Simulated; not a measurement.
# The cost of calculations on C2Si2

C2Si2 has 4 atoms, and is taken here as neutral and with spin multiplicity 1. A run at the CCSD(T)/def2-TZVPP level (146 basis functions) finished in 3.6 s, on 4 threads of an Arm Neoverse V2, building on an earlier run. Every run below took under ten seconds.

Neighbour distances: Si–C 1.85 Å, C–C 1.45 Å. Single points, run with an electronic-structure code. Settings: no search from other starts; started from an earlier run. Each one ran with 4 threads of an Arm Neoverse V2.

| Method | Basis | Energy (hartree) | Correlation energy (hartree) | HOMO–LUMO gap (eV) | Wall time | Notes |
| --- | --- | --- | --- | --- | --- | --- |
| LDA | def2-TZVP (136 functions) | −652.08165 | – | 1.93 | 0.35 s |  |
| PBE-D4 | def2-TZVP (136 functions) | −654.69940 | – | 1.99 | 0.60 s |  |
| r²SCAN-D4 | def2-TZVP (136 functions) | −654.97826 | – | 2.33 | 1.4 s |  |
| B3LYP-D4 | def2-TZVP (136 functions) | −655.12468 | – | 3.63 | 0.80 s |  |
| PBE0-D4 | def2-TZVP (136 functions) | −654.74762 | – | 4.00 | 0.75 s |  |
| r²SCANh-D4 | def2-TZVP (136 functions) | −654.97002 | – | 3.08 | 1.6 s |  |
| PBE-QIDH | def2-TZVP (136 functions) | −654.54892 | – | – | 1.4 s | 12 frozen orbitals |
| MP2 | def2-TZVP (136 functions) | −653.96436 | −0.47561 | – | 0.50 s | 12 frozen orbitals |
| RPA@PBE | def2-TZVP (136 functions) | −654.23314 | −0.78385 | – | 1.1 s | 12 frozen orbitals |
| CCSD(T) | def2-TZVPP (146 functions) | −654.01884 | −0.52996 | – | 3.6 s | 12 frozen orbitals |

No ratio to PBE-D4/def2-TZVP is drawn for the higher levels, because of different settings or a start from an earlier run.

The CCSD(T)/def2-TZVPP run was launched with `dft run in.yaml --threads 4 --pin off --events-out ev --progress --plain --max-ram 3916MiB`.

Times are wall-clock times, each measured once on a shared host, where other jobs can slow it. The times of the program are those of a development build of December 2026. Results belong to these settings; their convergence is not shown here.
